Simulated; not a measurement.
# How long does B3LYP take for GaH4OBr?

GaH4OBr has 7 atoms, and is taken here as neutral and with spin multiplicity 1. A geometry optimisation at the B3LYP/def2-SVP level (98 basis functions) finished in 47 s, on 2 threads of an Intel Xeon Platinum 8259CL (Cascade Lake). Every run below took under a minute.

Neighbour distances at the start: Ga–O 1.79 Å, Br–H 1.51 Å, Ga–H 1.56 to 1.58 Å, O–H 0.97 Å. No bond of normal length joins GaH3O and HBr, which come within 1.86 Å. Geometry optimisation, run with an electronic-structure code. Settings: def2-SVP (98 functions). B3LYP took 47 s on 2 threads of an Intel Xeon Platinum 8259CL (Cascade Lake). Result: energy −4576.11181 hartree, dipole 2.86 D.

Neighbour distances at the start: Ga–O 1.80 Å, Br–H 1.51 Å, Ga–H 1.55 to 1.56 Å, O–H 0.97 Å. No bond of normal length joins GaH3O and HBr, which come within 2.20 Å. Geometry optimisation, run with an electronic-structure code. Settings: def2-SVP (98 functions). r²SCAN-D4 took 13 s on 4 threads of an Intel Xeon Platinum 8581C (Emerald Rapids). Result: energy −4576.03097 hartree, dipole 4.04 D.

The B3LYP run was launched with `dft run input.yaml --threads 2 --pin off --max-ram 3072MiB --backend cpu --events-out ev --progress --plain --runs-dir out`.

Times are wall-clock times, each measured once on a shared host, where other jobs can slow it. The program was a development build of December 2026, and later builds may differ in speed. Unless noted, its times include a search for a lower state from other starts. The results hold for the settings shown, and need not be converged.
